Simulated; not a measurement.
# The cost of calculations on C2H3F2NSi

C2H3F2NSi (SMILES N=C1C(F)[SiH]1F) has 9 atoms, and is taken here as neutral and with spin multiplicity 1. A run at the CCSD(T)/def2-TZVPP level (239 basis functions) finished in 41 s, on 4 threads of an Intel Xeon 6975P-C (Granite Rapids). Every run below took under a minute.

Neighbour distances include: Si–F 1.59 Å, Si–C 1.85 to 1.88 Å, C–F 1.36 Å, C–N 1.26 Å. Single points, run with an electronic-structure code. Each run used 4 threads of an Intel Xeon 6975P-C (Granite Rapids).

| Method | Basis | Energy (hartree) | Correlation energy (hartree) | HOMO–LUMO gap (eV) | Dipole (D) | Wall time | Notes |
| --- | --- | --- | --- | --- | --- | --- | --- |
| BLYP-D4 | def2-TZVPP (239 functions) | −622.02754 | – | 3.23 | – | 1.1 s |  |
| revPBE-D4 | def2-TZVPP (239 functions) | −621.92631 | – | 3.19 | – | 1.2 s |  |
| B97M-V | def2-TZVPP (239 functions) | −621.91555 | – | 3.82 | – | 3.5 s |  |
| r²SCAN-D4 | def2-TZVPP (239 functions) | −621.88708 | – | 3.58 | 1.06 | 2.3 s | also forces |
| CAM-B3LYP-D4 | def2-TZVPP (239 functions) | −621.96716 | – | 8.06 | – | 2.0 s |  |
| HSE06-D4 | def2-TZVPP (239 functions) | −621.58321 | – | 4.71 | – | 1.8 s |  |
| PBE0-D4 | def2-TZVPP (239 functions) | −621.60474 | – | 5.50 | – | 1.6 s |  |
| B2PLYP | def2-TZVPP (239 functions) | −621.73219 | – | – | – | 3.2 s | 10 frozen orbitals |
| MP2 | aug-pcseg-2 (349 functions) | −620.95119 | −1.11675 | – | – | 57 s | 10 frozen orbitals; also forces |
| RPA@PBE | def2-TZVPP (239 functions) | −621.52623 | −1.75382 | – | – | 2.8 s | 10 frozen orbitals |
| CCSD(T) | def2-TZVPP (239 functions) | −621.04426 | −1.19341 | – | – | 41 s | 10 frozen orbitals |

With matching settings and hardware, B2PLYP/def2-TZVPP took about 2.7 times as long as BLYP-D4/def2-TZVPP, RPA@PBE/def2-TZVPP about 2.4 times and CCSD(T)/def2-TZVPP about 36 times. No ratio to BLYP-D4/def2-TZVPP is drawn for r²SCAN-D4/def2-TZVPP or MP2/aug-pcseg-2, since the runs differ in settings.

The CCSD(T)/def2-TZVPP run was launched with `dft run in.yaml --threads 4 --pin off --events-out ev --progress --plain --max-ram 10444MiB`.

Each time is the wall time of a single run on a shared host, where other jobs can slow it. The times of the program are those of a development build of December 2026. Unless noted, its times include a search for a lower state from other starts. Results belong to these settings; their convergence is not shown here.
